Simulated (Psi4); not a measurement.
What BOP and CCSD cost for CHF2O

CHF2O has 5 atoms, and is taken here with a charge of +1 and with spin multiplicity 1. A run at the CCSD/6-311+G** level (94 basis functions) needed 32 s in Psi4, on 1 thread of an Intel Xeon Platinum 8488C (Sapphire Rapids). Every run below took under a minute.

Neighbour distances: C–F 1.34 to 1.35 Å, C–O 1.32 Å, O–H 0.97 Å. Single points, run with Psi4 1.11.

Method  Basis                     Energy (hartree)  Correlation energy (hartree)  HOMO–LUMO gap (eV)  Wall time  Hardware                                               Notes
BOP     6-31G** (65 functions)    −313.14970        –                             –                   3.6 s      1 thread, AMD EPYC 9R45 (Zen 5)                        unrestricted; Cartesian functions
HF      3-21G (38 functions)      −310.06197        –                             15.39               1.8 s      1 thread, Intel Xeon Platinum 8488C (Sapphire Rapids)  also forces
B3LYP   6-31G* (62 functions)     −313.18272        –                             5.90                8.1 s      1 thread, Intel Xeon Platinum 8488C (Sapphire Rapids)  Cartesian functions
CCSD    6-311+G** (94 functions)  −312.60386        −0.75080                      –                   32 s       1 thread, Intel Xeon Platinum 8488C (Sapphire Rapids)  4 frozen orbitals

No ratio to BOP/6-31G** is drawn for B3LYP/6-31G* or CCSD/6-311+G**, since the runs differ in hardware and settings.

The CCSD/6-311+G** run was launched with:
    python chf2o.py

Times are wall-clock times, each measured once on a host shared with other jobs, which makes it rough. Results belong to these settings; their convergence is not shown here.
